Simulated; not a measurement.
The cost of calculations on SnSiH2F

SnSiH2F (SMILES F[Si]=[SnH2]) has 5 atoms, and is taken here as neutral and with spin multiplicity 2. A run at the r²SCAN-D4/def2-SVP level (68 basis functions) took 3.6 s, on 1 thread of an AMD EPYC 7R43 (Zen 3). Every run below took under ten seconds.

Neighbour distances: Sn–Si 2.58 Å, Si–F 1.65 Å, Sn–H 1.86 to 1.96 Å. Single points, computed with an electronic-structure code. Settings: unrestricted. Each one ran with 1 thread of an AMD EPYC 7R43 (Zen 3).

Method     Basis                    Energy (hartree)  Wall time  Notes
r²SCAN-D4  def2-SVP (68 functions)  −604.62785        3.6 s      no search from other starts; core potential
HF         STO-3G (43 functions)    −6347.97771       4.5 s

No cost ratio is given, since the runs differ in settings.

The r²SCAN-D4/def2-SVP run was launched with:
    dft run input.yaml --threads 1 --pin off --max-ram 2610MiB --events-out events.jsonl --progress --plain --runs-dir runs

Times are wall-clock times, each measured once on a shared host, where other jobs can slow it. The times of the program are those of a development build of December 2026. Unless noted, its times include a search for a lower state from other starts. Results belong to these settings; their convergence is not shown here.
